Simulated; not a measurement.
# How long does r²SCAN take for TiGe2Se4?

The system is a crystal of composition TiGe2Se4. A relaxation of cell and atoms at the r²SCAN+rVV10 level (7 atoms, 8×8×8 k mesh) needed 3.6 min, on 4 threads of an Arm Neoverse V2.

Starting cell: 7 atoms, space group R3m, edges of 13.339 Å, angles of 15.7°, 21.64 Å³ per atom. Relaxation of cell and atoms, run with an electronic-structure code. Settings: plane waves to 500 eV with PAW; an 8×8×8 k mesh; no spin polarisation. r²SCAN+rVV10 took 3.6 min on 4 threads of an Arm Neoverse V2. Result: relaxed volume 23.09 Å³/atom, no gap.

Starting cell: 7 atoms, space group P1, edges of 13.161, 13.219 and 13.267 Å, angles of 15.4°, 15.8° and 15.7°, 20.90 Å³ per atom. Relaxation of cell and atoms, run with an electronic-structure code. Further output: fields on a grid. Settings: plane waves to 420 eV with PAW; a 6×6×6 k mesh; no spin polarisation. PBEsol took 3.3 min on 4 threads of an Arm Neoverse V2. Result: relaxed volume 21.65 Å³/atom, no gap.

The r²SCAN+rVV10 run was launched with `dft run input.yaml --threads 4 --pin off --max-ram 4608MiB --backend cpu --events-out ev --progress --plain --runs-dir out`.

Times are wall-clock times, each measured once on a host shared with other jobs, which makes it rough. The times of the program are those of a development build of December 2026. Results belong to these settings; their convergence is not shown here.
